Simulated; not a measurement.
# Timings for Ge3N4: PBE, HSE06 and more

The system is a crystal of composition Ge3N4. A run at the HSE06 level (14 atoms, 3×3×6 k mesh) took 96 s, on one NVIDIA H100 GPU and 2 threads of an AMD EPYC 7R13 (Zen 3). Every run below took under five minutes.

Cell: 14 atoms, space group P6_3/m, edges of 8.044, 8.044 and 3.080 Å, angles of 90°, 90° and 120°, 12.33 Å³ per atom. Single points with forces, stress and bands on a path, computed with an electronic-structure code. Settings: no spin polarisation. Each one ran with one NVIDIA H100 GPU and 2 threads of an AMD EPYC 7R13 (Zen 3).
- PBE (plane waves to 420 eV with PAW; 6×6×8 mesh): 4.5 s; gap 2.19 eV, pressure 6.4 GPa, largest force 0.067 eV/Å
- r²SCAN (plane waves to 500 eV with PAW; 6×6×8 mesh; also fields on a grid): 6.0 s; gap 2.67 eV, pressure 0.0 GPa, largest force 0.004 eV/Å
- HSE06 (plane waves to 420 eV with PAW; 3×3×6 mesh; also fields on a grid): 96 s; gap 3.70 eV, pressure −0.6 GPa, largest force 0.031 eV/Å
- PBE0 (plane waves to 420 eV with PAW; 3×3×6 mesh): 90 s; gap 4.43 eV, pressure −0.8 GPa, largest force 0.033 eV/Å

No ratio to PBE is drawn for r²SCAN, HSE06 or PBE0, since the runs differ in settings.

Starting cell: 14 atoms, space group P6_3/m, edges of 8.129, 8.129 and 3.114 Å, angles of 90°, 90° and 120°, 12.73 Å³ per atom. Relaxations of cell and atoms, computed with an electronic-structure code. Settings: no spin polarisation.
- PBE-D3(BJ) (plane waves to 420 eV with PAW; 6×6×10 mesh): 2.0 min on 4 threads of an Intel Xeon Platinum 8259CL (Cascade Lake); relaxed volume 12.52 Å³/atom, gap 2.01 eV
- r²SCAN (plane waves to 500 eV with PAW; 6×6×8 mesh): 39 s on one NVIDIA H100 GPU and 2 threads of an AMD EPYC 7R13 (Zen 3); relaxed volume 12.33 Å³/atom, gap 2.67 eV

No cost ratio is given, since the runs differ in hardware and settings.

Each time is the wall time of a single run on a shared host, where other jobs can slow it. Other jobs may have used the GPU too. The program was a development build of December 2026, and later builds may differ in speed. Gaps are read on the k mesh, which can miss the band edges. Results belong to these settings; their convergence is not shown here.
